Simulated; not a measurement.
# GdHg: results and run times by method

The system is a crystal of composition GdHg. A relaxation of cell and atoms at the r²SCAN level (2 atoms, 16×16×16 k mesh) finished in 4.8 min, on 1 thread of an Arm Neoverse V1. Every run below took under five minutes.

Starting cell: 2 atoms, space group Pm-3m, edges of 3.734 Å, angles of 90°, 26.03 Å³ per atom. Relaxations of cell and atoms, computed with an electronic-structure code. Further output: populations. Settings: a 16×16×16 k mesh; spin-polarised. Each run used 1 thread of an Arm Neoverse V1.

| Method | Basis | Relaxed volume (Å³/atom) | Gap (eV) | Net moment (μB) | Wall time |
| --- | --- | --- | --- | --- | --- |
| PBE | PAW, 420 eV | 26.75 | none | 7.44 | 2.5 min |
| r²SCAN | PAW, 500 eV | 25.95 | none | 7.81 | 4.8 min |

No ratio is drawn from the two times, since the runs differ in settings.

The r²SCAN run was launched with `dft run input.yaml --threads 1 --pin off --max-ram 2560MiB --backend cpu --events-out ev --progress --plain --runs-dir out`.

Times are wall-clock times, each measured once on a shared host, where other jobs can slow it. The program was a development build of December 2026, and later builds may differ in speed. With spin, its times can include a search for a lower state. Some runs may not have reached the lowest state. Results belong to these settings; their convergence is not shown here.
